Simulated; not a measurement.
# How long does r²SCAN take for BiCl3?

The system is a crystal of composition BiCl3. A relaxation of cell and atoms at the r²SCAN level (4 atoms, 6×6×6 k mesh) needed 83 s, on 1 thread of a virtual AMD Turin (Zen 5). Every run below took under five minutes.

Starting cell: 4 atoms, space group I4/mmm, edges of 6.100 Å, angles of 135.6°, 135.6° and 64.7°, 27.43 Å³ per atom. Relaxations of cell and atoms, run with an electronic-structure code. Settings: a 6×6×6 k mesh; no spin polarisation.

| Method | Basis | Relaxed volume (Å³/atom) | Gap (eV) | Wall time | Hardware |
| --- | --- | --- | --- | --- | --- |
| PBE | PAW, 420 eV | 21.93 | 1.30 | 34 s | 1 thread, Arm Neoverse V1 |
| r²SCAN | PAW, 500 eV | 21.41 | 1.64 | 83 s | 1 thread, virtual AMD Turin (Zen 5) |

No ratio is drawn from the two times, since the runs differ in hardware and settings.

The r²SCAN run was launched with `dft run input.yaml --threads 1 --pin off --max-ram 3072MiB --backend cpu --events-out ev --progress --plain --runs-dir out`.

Times are wall-clock times, each measured once on a host shared with other jobs, which makes it rough. The times of the program are those of a development build of December 2026. Gaps are read on the k mesh, which can miss the band edges. The results hold for the settings shown, and need not be converged.
